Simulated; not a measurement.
# What r²SCAN and CCSD(T) cost for GeSi2H7

GeSi2H7 (SMILES [SiH3][SiH2][GeH2]) has 10 atoms, and is taken here as neutral and with spin multiplicity 2. A run at the CCSD(T)/def2-SVP level (103 basis functions) took 22 s, on 2 threads of an Arm Neoverse V2.

Neighbour distances: Ge–Si 2.40 Å, Si–Si 2.36 Å, Ge–H 1.56 Å, Si–H 1.49 Å. Single points, computed with an electronic-structure code. Settings: unrestricted. Hardware for each run: 2 threads of an Arm Neoverse V2.
- PBE0 (def2-TZVPD, 203 functions; also forces): 12 s; energy −2659.65709 hartree, dipole 0.21 D
- MP2 (def2-TZVPP, 230 functions; 19 frozen orbitals): 7.5 s; energy −2657.79141 hartree, correlation energy −0.49610 hartree
- CCSD(T) (def2-SVP, 103 functions; 19 frozen orbitals): 22 s; energy −2657.31329 hartree, correlation energy −0.48828 hartree

No ratio to PBE0/def2-TZVPD is drawn for MP2/def2-TZVPP or CCSD(T)/def2-SVP, since the runs differ in settings.

Another geometry was used too. Neighbour distances: Ge–Si 2.39 Å, Si–Si 2.33 Å, Ge–H 1.57 Å, Si–H 1.46 to 1.47 Å. Single point, computed with an electronic-structure code. Settings: def2-SVP (103 functions); unrestricted; no search from other starts. r²SCAN-D4 took 4.2 s on 2 threads of an Arm Neoverse V2. Result: energy −2659.63477 hartree.

The CCSD(T)/def2-SVP run was launched with `dft run input.yaml --threads 2 --pin off --max-ram 4350MiB --events-out events.jsonl --progress --plain --runs-dir runs`.

Times are wall-clock times, each measured once on a host shared with other jobs, which makes it rough. The program was a development build of December 2026, and later builds may differ in speed. Unless noted, its times include a search for a lower state from other starts. The results hold for the settings shown, and need not be converged.
